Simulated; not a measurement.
# The cost of calculations on BSiHOF

BSiHOF has 5 atoms, and is taken here with a charge of −1 and with spin multiplicity 1. A run at the r²SCAN-D4/def2-SVPD level (98 basis functions) needed 1.7 s, on 1 thread of an Intel Xeon 6975P-C (Granite Rapids). Every run below took under ten seconds.

Neighbour distances: Si–F 1.72 Å, Si–O 1.71 Å, B–O 1.24 Å, Si–H 1.54 Å. Single points, computed with an electronic-structure code. Hardware for each run: 1 thread of an Intel Xeon 6975P-C (Granite Rapids).
- r²SCAN-D4 (def2-SVPD, 98 functions; no search from other starts): 1.7 s; energy −489.74722 hartree, HOMO–LUMO gap 3.45 eV
- HF (STO-3G, 25 functions): 0.10 s; energy −482.29124 hartree

No ratio is drawn from the two times, since the runs differ in settings. The highest filled level lies above zero in at least one run, where the extra charge is then held only by the finite basis.

The r²SCAN-D4/def2-SVPD run was launched with `dft run input.yaml --threads 1 --pin off --max-ram 2610MiB --events-out events.jsonl --progress --plain --runs-dir runs`.

Times are wall-clock times, each measured once on a shared host, where other jobs can slow it. The program was a development build of December 2026, and later builds may differ in speed. Unless noted, its times include a search for a lower state from other starts. The results hold for the settings shown, and need not be converged.
